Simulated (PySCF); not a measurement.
# Timings for C6H12ClO: TPSS and M06-2X

C6H12ClO (SMILES C=CC(C)([OH2+])CCCl) has 20 atoms, and is taken here with a charge of +1 and with spin multiplicity 1. A run at the M06-2X/ma-def2-SVP level (208 basis functions) took 81 s in PySCF, on 1 thread of an Intel Xeon at 2.5 GHz.

Neighbour distances include: C–Cl 1.81 Å, C–O 1.49 Å, C–C 1.32 to 1.53 Å, O–H 0.98 to 1.04 Å. Single points, computed with PySCF 2.14.0 (with in-house routines). Settings: density fitting. Each one ran with 1 thread of an Intel Xeon at 2.5 GHz.
- TPSS-D3(BJ) (def2-SV(P), 140 functions; continuum solvent, benzonitrile): 56 s; energy −770.76966 hartree, HOMO–LUMO gap 6.09 eV
- M06-2X (ma-def2-SVP, 208 functions): 81 s; energy −770.46317 hartree, HOMO–LUMO gap 9.82 eV

No cost ratio is given, since the runs differ in settings.

Times are wall-clock times, each measured once on a shared host, where other jobs can slow it. Results belong to these settings; their convergence is not shown here.
